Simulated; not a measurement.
The cost of calculations on InSi2H2SF

InSi2H2SF has 7 atoms, and is taken here as neutral and with spin multiplicity 1. A run at the r²SCAN-D4/def2-SVP level (104 basis functions) took 1.3 s, on 2 threads of an Intel Xeon 6975P-C (Granite Rapids).

Neighbour distances include: In–S 2.59 Å, Si–S 2.13 Å, Si–Si 2.32 Å, Si–F 1.66 Å. Single points, run with an electronic-structure code. Hardware for each run: 2 threads of an Intel Xeon 6975P-C (Granite Rapids).

Method     Basis                     Energy (hartree)  HOMO–LUMO gap (eV)  Wall time  Notes
r²SCAN-D4  def2-SVP (104 functions)  −1268.00557       1.77                1.3 s      no search from other starts; core potential
HF         STO-3G (61 functions)     −6746.45039       –                   0.50 s

No ratio is drawn from the two times, since the runs differ in settings.

The r²SCAN-D4/def2-SVP run was launched with:
    dft run input.yaml --threads 2 --pin off --max-ram 4350MiB --events-out events.jsonl --progress --plain --runs-dir runs

Each time is the wall time of a single run on a shared host, where other jobs can slow it. The times of the program are those of a development build of December 2026. Unless noted, its times include a search for a lower state from other starts. The results hold for the settings shown, and need not be converged.
